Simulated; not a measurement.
# What r²SCAN and CCSD(T) cost for C4H11NSi

C4H11NSi (SMILES NC1CC([SiH3])C1) has 17 atoms, and is taken here as neutral and with spin multiplicity 1. A run at the CCSD(T)/def2-SVP level (143 basis functions) needed 86 s, on 2 threads of an AMD EPYC (Zen 3). Every run below took under five minutes.

Neighbour distances include: Si–C 1.89 Å, C–N 1.44 Å, C–C 1.55 to 1.57 Å, Si–H 1.51 Å. Single points, computed with an electronic-structure code. Each one ran with 2 threads of an AMD EPYC (Zen 3).

| Method | Basis | Energy (hartree) | Correlation energy (hartree) | Wall time | Notes |
| --- | --- | --- | --- | --- | --- |
| MP2 | def2-TZVPP (351 functions) | −502.33284 | −1.02809 | 38 s | 10 frozen orbitals |
| CCSD(T) | def2-SVP (143 functions) | −501.91171 | −0.94196 | 86 s | 10 frozen orbitals |

No cost ratio is given, since the runs differ in settings.

Another geometry was used too. Neighbour distances include: Si–C 1.90 Å, C–N 1.45 Å, C–C 1.54 Å, Si–H 1.46 to 1.47 Å. Single point, computed with an electronic-structure code. Settings: def2-SVP (143 functions); no search from other starts. r²SCAN-D4 took 6.6 s on 2 threads of an AMD EPYC (Zen 3). Result: energy −502.84285 hartree, HOMO–LUMO gap 6.16 eV.

The CCSD(T)/def2-SVP run was launched with `dft run input.yaml --threads 2 --pin off --max-ram 5220MiB --events-out events.jsonl --progress --plain --runs-dir runs`.

Times are wall-clock times, each measured once on a host shared with other jobs, which makes it rough. The program was a development build of December 2026, and later builds may differ in speed. Unless noted, its times include a search for a lower state from other starts. Results belong to these settings; their convergence is not shown here.
